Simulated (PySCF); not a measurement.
# What PBE0 and B3LYP cost for C4H10N

C4H10N (SMILES CCC[CH]N) has 15 atoms, and is taken here as neutral and with spin multiplicity 2. A run at the B3LYP-D3(BJ)/def2-TZVP level (215 basis functions) took 19 s in PySCF, on 1 thread of an Arm Neoverse V1. Every run below took under a minute.

Neighbour distances: C–N 1.39 Å, C–C 1.49 to 1.54 Å, N–H 1.01 to 1.02 Å, C–H 1.10 to 1.11 Å. Single points, run with PySCF 2.14.0 (with in-house routines). Settings: def2-TZVP (215 functions); unrestricted; density fitting. Hardware for each run: 1 thread of an Arm Neoverse V1.

| Method | Energy (hartree) | Dipole (D) | Wall time |
| --- | --- | --- | --- |
| B3LYP-D3(BJ) | −213.25197 | 1.03 | 19 s |
| PBE0-D3(BJ) | −212.97289 | 1.01 | 19 s |

Each time is the wall time of a single run on a shared host, where other jobs can slow it. The results hold for the settings shown, and need not be converged.
